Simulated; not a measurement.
# The cost of calculations on C2H3OZn

C2H3OZn (SMILES C[C](=O)[Zn]) has 7 atoms, and is taken here as neutral and with spin multiplicity 2. A run at the CCSD(T)/def2-SVP level (88 basis functions) took 27 s, on 2 threads of an Arm Neoverse V2.

Neighbour distances: Zn–C 2.25 Å, C–O 1.20 Å, C–C 1.50 Å, C–H 1.10 Å. Single points, computed with an electronic-structure code. Settings: unrestricted. Each run used 2 threads of an Arm Neoverse V2.
- MP2 (def2-TZVPP, 199 functions; 8 frozen orbitals): 9.6 s; energy −1931.53137 hartree, correlation energy −1.36890 hartree
- CCSD(T) (def2-SVP, 88 functions; 8 frozen orbitals): 27 s; energy −1930.56633 hartree, correlation energy −0.83081 hartree

No cost ratio is given, since the runs differ in settings.

Another geometry was used too. Neighbour distances: Zn–C 2.17 Å, C–O 1.21 Å, C–C 1.52 Å, C–H 1.09 Å. Single point, run with an electronic-structure code. Settings: def2-SVP (88 functions); unrestricted; no search from other starts. r²SCAN-D4 took 2.8 s on 2 threads of an Arm Neoverse V2. Result: energy −1932.09982 hartree.

The CCSD(T)/def2-SVP run was launched with `dft run input.yaml --threads 2 --pin off --max-ram 4350MiB --events-out events.jsonl --progress --plain --runs-dir runs`.

Times are wall-clock times, each measured once on a shared host, where other jobs can slow it. The times of the program are those of a development build of December 2026. Unless noted, its times include a search for a lower state from other starts. Results belong to these settings; their convergence is not shown here.
